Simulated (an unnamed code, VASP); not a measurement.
# How long does HSE06 take for Si64C?

The system is a supercell of composition Si64C with a charge of +3 per cell. A run at the HSE06 level (65 atoms, 1×1×1 shifted k mesh) needed 22 s in the unnamed code, on one NVIDIA GB200 GPU and 8 threads of an Arm Neoverse V2.

Cell: 65 atoms, edges of 10.866 Å, angles of 90°, 19.74 Å³ per atom. Single point with forces, populations and analysis of states, run with the unnamed code. Settings: plane waves to 420 eV with PAW; a 1×1×1 shifted k mesh; spin-polarised; symmetry off. HSE06 took 22 s on one NVIDIA GB200 GPU and 8 threads of an Arm Neoverse V2. Result: largest force 0.312 eV/Å.

At one k point in this cell, the results of HSE06 may be off.

The cell is the same as above. Single point with forces, stress and populations, computed with VASP 6.6.1. Settings: plane waves to 520 eV with PAW (C, Si); a 1×1×1 shifted k mesh; spin-polarised; symmetry off. PBEsol result: largest force 0.114 eV/Å.

A busy host probably lengthened the run of PBEsol.

The HSE06 run was launched with `dft run in.yaml --threads 8 --pin off --max-ram 118750MiB --runs-dir r --events-out ev --progress --plain --backend cuda --devices 0, --max-vram 170GiB`.

Each time is the wall time of a single run on a host shared with other jobs, which makes it rough. Other jobs may have used the GPU too. The unnamed code was a development build of December 2026, and later builds may differ in speed. With spin, its times can include a search for a lower state. The results hold for the settings shown, and need not be converged.
